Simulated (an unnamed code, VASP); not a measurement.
# WSi48H16F6 at 5 levels of theory: results, times and hardware

The system is a slab of composition WSi48H16F6. A run at the HSE06-D3(BJ) level (71 atoms, 1×1×1 k mesh) finished in 16 s in the unnamed code, on one NVIDIA H100 GPU and 4 threads of an AMD EPYC 7R13 (Zen 3).

Cell: 71 atoms, edges of 10.862, 10.862 and 23.428 Å, angles of 90°. Single points, run with the unnamed code. Settings: a 1×1×1 k mesh; no spin polarisation. Each run used one NVIDIA H100 GPU and 4 threads of an AMD EPYC 7R13 (Zen 3).

| Method | Basis | Gap (eV) | Largest force (eV/Å) | Wall time | Notes |
| --- | --- | --- | --- | --- | --- |
| PBE | PAW, 420 eV | 0.42 | 0.363 | 2.6 s | also forces |
| PBEsol | PAW, 420 eV | 0.40 | 0.493 | 3.2 s | also forces |
| r²SCAN | PAW, 500 eV | 0.47 | 0.595 | 8.3 s | also forces |
| HSE06-D3(BJ) | PAW, 420 eV | 0.70 | – | 16 s |  |

No ratio to PBE is drawn for r²SCAN or HSE06-D3(BJ), since the runs differ in settings. From PBE to HSE06-D3(BJ) the gap goes from 0.42 to 0.70 eV. At one k point in this cell, the results of HSE06-D3(BJ) may be off.

The cell is the same as above. Single points with forces and stress, computed with VASP 6.6.1. Settings: a 1×1×1 k mesh; no spin polarisation.

| Method | Basis | Gap (eV) | Largest force (eV/Å) | Hardware | Notes |
| --- | --- | --- | --- | --- | --- |
| PBE-D3(BJ) | PAW (F, H, Si, W_sv), 520 eV | – | 0.399 | 1 MPI rank, Intel Xeon |  |
| r²SCAN | PAW (F, H, Si, W_sv), 580 eV | – | 0.511 | 1 MPI rank, Intel Xeon |  |
| HSE06-D3(BJ) | PAW (F, H, Si, W_sv), 520 eV | 0.70 | 0.591 | 1 × NVIDIA H100 + 4 MPI ranks, AMD EPYC 7R13 (Zen 3) | PRECFOCK = Fast; also fields on a grid |

Each step of the HSE06-D3(BJ) (VASP) run was launched with `mpirun -np 4 vasp_gam > vasp.out`.

Each time is the wall time of a single run on a shared host, where other jobs can slow it. Other jobs may have used the GPU too. The times of the unnamed code are those of a development build of December 2026. Gaps lie between the cell's highest filled and lowest empty level on the k mesh. Results belong to these settings; their convergence is not shown here.
